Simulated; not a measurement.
CH7B2Si: results and run times by method

CH7B2Si (SMILES B[SiH+]BC) has 11 atoms, and is taken here with a charge of +1 and with spin multiplicity 1. A run at the r²SCAN-D4/def2-SVP level (95 basis functions) took 0.72 s, on 2 threads of an Intel Xeon 6975P-C (Granite Rapids). Every run below took under ten seconds.

Neighbour distances include: B–Si 1.95 to 1.97 Å, B–C 1.55 Å, Si–H 1.48 Å, C–H 1.09 Å. Single points, run with an electronic-structure code. Hardware for each run: 2 threads of an Intel Xeon 6975P-C (Granite Rapids).

Method     Basis                    Energy (hartree)  HOMO–LUMO gap (eV)  Wall time  Notes
r²SCAN-D4  def2-SVP (95 functions)  −380.88533        3.72                0.72 s     no search from other starts
HF         STO-3G (31 functions)    −375.60413        –                   0.08 s

No ratio is drawn from the two times, since the runs differ in settings.

The r²SCAN-D4/def2-SVP run was launched with:
    dft run input.yaml --threads 2 --pin off --max-ram 4350MiB --events-out events.jsonl --progress --plain --runs-dir runs

Times are wall-clock times, each measured once on a shared host, where other jobs can slow it. The times of the program are those of a development build of December 2026. Unless noted, its times include a search for a lower state from other starts. The results hold for the settings shown, and need not be converged.
